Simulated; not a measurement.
# The cost of calculations on C9H23GeN

C9H23GeN has 34 atoms, and is taken here with a charge of +1 and with spin multiplicity 2. A run at the PBE0-D4/def2-SVP level (287 basis functions) took 16 s, on 6 threads of an Arm Neoverse V2.

Neighbour distances include: Ge–N 1.87 Å, Ge–C 1.98 to 1.99 Å, C–N 1.45 Å, C–C 1.53 Å. Single points, computed with an electronic-structure code. Settings: def2-SVP (287 functions); unrestricted; no search from other starts. Each run used 6 threads of an Arm Neoverse V2.

| Method | Energy (hartree) | Wall time | Notes |
| --- | --- | --- | --- |
| PBE-D4 | −2486.88613 | 9.5 s | started from an earlier run |
| BHLYP-D4 | −2487.48918 | 17 s | started from an earlier run |
| PBE0-D4 | −2487.01671 | 16 s |  |

No ratio to PBE-D4 is drawn for BHLYP-D4 or PBE0-D4, because of different settings or a start from an earlier run.

The PBE0-D4 run was launched with `dft run in.yaml --threads 6 --pin off --events-out ev --progress --plain --max-ram 7833MiB`.

Each time is the wall time of a single run on a shared host, where other jobs can slow it. The times of the program are those of a development build of December 2026. The results hold for the settings shown, and need not be converged.
